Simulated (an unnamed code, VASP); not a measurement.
# Na2HgI4: results and run times by method

The system is a crystal of composition Na2HgI4. A relaxation of cell and atoms at the r²SCAN+rVV10 level (7 atoms, 6×6×6 k mesh) needed 2.1 min in the unnamed code, on 4 threads of an Arm Neoverse V1.

Starting cell: 7 atoms, space group R-3m, edges of 13.572 Å, angles of 19.9°, 36.15 Å³ per atom. Relaxation of cell and atoms, computed with the unnamed code. Further output: fields on a grid. Settings: plane waves to 500 eV with PAW; a 6×6×6 k mesh; no spin polarisation. r²SCAN+rVV10 took 2.1 min on 4 threads of an Arm Neoverse V1. Result: relaxed volume 36.29 Å³/atom, gap 0.10 eV.

The cell is the same as at the start above. Single point with forces and stress, computed with VASP 6.6.1. Settings: plane waves to 500 eV with PAW (Hg, I, Na_pv); a 6×6×6 k mesh; no spin polarisation; PBEsol. Result: gap 0.07 eV, pressure 0.0 GPa, largest force 0.015 eV/Å.

The r²SCAN+rVV10 run was launched with `dft run input.yaml --threads 4 --pin off --max-ram 4608MiB --backend cpu --events-out ev --progress --plain --runs-dir out`.

Each time is the wall time of a single run on a shared host, where other jobs can slow it. The times of the unnamed code are those of a development build of December 2026. Gaps are read on the k mesh, which can miss the band edges. The results hold for the settings shown, and need not be converged.
